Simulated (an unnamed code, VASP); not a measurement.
# Ga16As9P7 at 2 levels of theory: results, times and hardware

The system is a periodic cell of composition Ga16As9P7. A run at the HSE06 level (64 atoms, 1×1×1 k mesh) took 39 s in the unnamed code, on one NVIDIA GB300 GPU and 8 threads of an Arm Neoverse V2.

Cell: 64 atoms, space group P1, edges of 11.139 Å, angles of 90°, 21.60 Å³ per atom. Single point with forces, populations and analysis of states, computed with the unnamed code. Settings: plane waves to 420 eV with PAW; a 1×1×1 k mesh; no spin polarisation. HSE06 took 39 s on one NVIDIA GB300 GPU and 8 threads of an Arm Neoverse V2. Result: gap 1.91 eV, largest force 0.037 eV/Å.

The cell is the same as above. Single point with forces and stress, computed with VASP 6.6.1. Settings: plane waves to 520 eV with PAW (As, Ga_d, P); a 1×1×1 shifted k mesh; no spin polarisation; PBEsol. Result: gap 1.99 eV, pressure 0.0 GPa, largest force 0.029 eV/Å.

Times are wall-clock times, each measured once on a shared host, where other jobs can slow it. Other jobs may have used the GPU too. The times of the unnamed code are those of a development build of December 2026. Gaps are read on the k mesh, which can miss the band edges. The results hold for the settings shown, and need not be converged.
